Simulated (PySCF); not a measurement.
# The cost of calculations on C6H4S

C6H4S (SMILES C#Cc1cccs1) has 11 atoms, and is taken here as neutral and with spin multiplicity 1. A TDDFT calculation at the B3LYP/def2-SVPD level (179 basis functions) needed 52 s in PySCF, on 1 thread of an Intel Xeon at 2.5 GHz. Every run below took under a minute.

Neighbour distances: C–S 1.71 to 1.74 Å, C–C 1.21 to 1.42 Å, C–H 1.07 to 1.09 Å. TDDFT calculation with polarisability, run with PySCF 2.14.0 (with in-house routines). Settings: def2-SVPD (179 functions); density fitting; continuum solvent, tetrahydrofuran. B3LYP (6 singlets) took 52 s on 1 thread of an Intel Xeon at 2.5 GHz. Result: lowest singlet excitation 4.60 eV, HOMO–LUMO gap 4.98 eV.

The geometry is the same as above. NMR calculation, run with PySCF 2.14.0 (with in-house routines). Settings: pcSseg-1 (146 functions); density fitting; continuum solvent, tetrahydrofuran. PBE0 took 36 s on 1 thread of an Intel Xeon at 2.5 GHz. Result: mean C shielding 65.6 ppm, mean H shielding 24.68 ppm, HOMO–LUMO gap 5.40 eV.

Each time is the wall time of a single run on a host shared with other jobs, which makes it rough. Results belong to these settings; their convergence is not shown here.
